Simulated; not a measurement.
# The cost of calculations on BSiH3OF

BSiH3OF has 7 atoms, and is taken here with a charge of −1 and with spin multiplicity 1. A run at the CCSD(T)/def2-TZVPPD level (216 basis functions) needed 92 s, on 2 threads of an Arm Neoverse V2. Every run below took under five minutes.

Neighbour distances: B–Si 2.01 Å, B–O 1.22 Å, Si–H 1.53 to 1.54 Å, F–H 0.95 Å. No bond of normal length joins BSiH2O and HF, which come within 1.66 Å. Single points, computed with an electronic-structure code. Settings: def2-TZVPPD (216 functions). Hardware for each run: 2 threads of an Arm Neoverse V2.
- PBE-D4: 2.3 s; energy −491.04884 hartree
- r²SCAN-D4: 4.0 s; energy −491.28185 hartree
- B3LYP-D4: 3.9 s; energy −491.44592 hartree
- PBE0-D4: 3.5 s; energy −491.07228 hartree, HOMO–LUMO gap 5.02 eV
- ωB97M-V: 10 s; energy −491.32332 hartree
- CCSD(T) (8 frozen orbitals): 92 s; energy −490.61711 hartree, correlation energy −0.79384 hartree

On like hardware and at like settings, r²SCAN-D4 took about 1.7 times as long as PBE-D4, ωB97M-V about 4.3 times and CCSD(T) about 40 times.

The CCSD(T) run was launched with `dft run in.yaml --threads 2 --pin off --events-out ev --progress --plain --max-ram 4352MiB`.

Times are wall-clock times, each measured once on a host shared with other jobs, which makes it rough. The program was a development build of December 2026, and later builds may differ in speed. Unless noted, its times include a search for a lower state from other starts. Results belong to these settings; their convergence is not shown here.
